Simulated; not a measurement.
# Timings for LiTi7O16: PBE, HSE06 and more

The system is a supercell of composition LiTi7O16 with a charge of −1 per cell. A run at the HSE06 level (24 atoms, 1×1×1 shifted k mesh) finished in 13 s, on 8 threads of an Intel Xeon Platinum 8488C (Sapphire Rapids), building on an earlier run. Every run below took under a minute.

Cell: 24 atoms, edges of 7.597, 7.597 and 5.545 Å, angles of 110°, 110° and 90°, 11.67 Å³ per atom. Single points with forces, computed with an electronic-structure code. Settings: a 1×1×1 shifted k mesh; no spin polarisation. Each one ran with 8 threads of an Intel Xeon Platinum 8488C (Sapphire Rapids).
- PBE (plane waves to 550 eV with PAW (an earlier set)): 2.4 s; gap 0.15 eV, largest force 0.014 eV/Å
- r²SCAN (plane waves to 500 eV with PAW (an earlier set)): 3.3 s; gap 0.16 eV, largest force 0.227 eV/Å
- HSE06 (plane waves to 420 eV with PAW (an earlier set); started from an earlier run; also populations and analysis of states): 13 s; gap 0.74 eV, largest force 0.620 eV/Å

No ratio to PBE is drawn for r²SCAN or HSE06, since the runs differ in settings. At one k point in this cell, the results of HSE06 may be off.

The HSE06 run was launched with `dft run input.yaml --threads 8 --pin off --max-ram 19783MiB --backend cpu --events-out ev --progress --plain --runs-dir out`.

Each time is the wall time of a single run on a shared host, where other jobs can slow it. The times of the program are those of a development build of December 2026. Gaps lie between the cell's highest filled and lowest empty level on the k mesh. The 1×1×1 mesh is coarse, and a denser one would cost more. Results belong to these settings; their convergence is not shown here.
